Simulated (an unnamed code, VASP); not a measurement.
# The cost of calculations on ScTlBr4

The system is a crystal of composition ScTlBr4. A relaxation of cell and atoms at the r²SCAN+rVV10 level (6 atoms, 6×6×4 k mesh) took 2.6 min in the unnamed code, on 2 threads of an AMD EPYC 7R13 (Zen 3).

Starting cell: 6 atoms, space group C2/m, edges of 9.116, 9.116 and 8.073 Å, angles of 134.7°, 134.7° and 25°, 32.72 Å³ per atom. Relaxation of cell and atoms, computed with the unnamed code. Settings: plane waves to 500 eV with PAW; a 6×6×4 k mesh; no spin polarisation. r²SCAN+rVV10 took 2.6 min on 2 threads of an AMD EPYC 7R13 (Zen 3). Result: relaxed volume 31.82 Å³/atom, gap 2.17 eV.

The cell is the same as at the start above. Single point with forces and stress, run with VASP 6.6.1. Settings: plane waves to 500 eV with PAW (Br, Sc_sv, Tl_d); a 6×6×4 k mesh; no spin polarisation; PBEsol, with 1 MPI rank on an Intel Xeon (Emerald Rapids). Result: gap 1.74 eV, pressure 0.1 GPa, largest force 0.025 eV/Å.

The r²SCAN+rVV10 run was launched with `dft run input.yaml --threads 2 --pin off --max-ram 29491MiB --backend cpu --events-out ev --progress --plain --runs-dir out`.

Each time is the wall time of a single run on a shared host, where other jobs can slow it. The unnamed code was a development build of December 2026, and later builds may differ in speed. Gaps are read on the k mesh, which can miss the band edges. The results hold for the settings shown, and need not be converged.
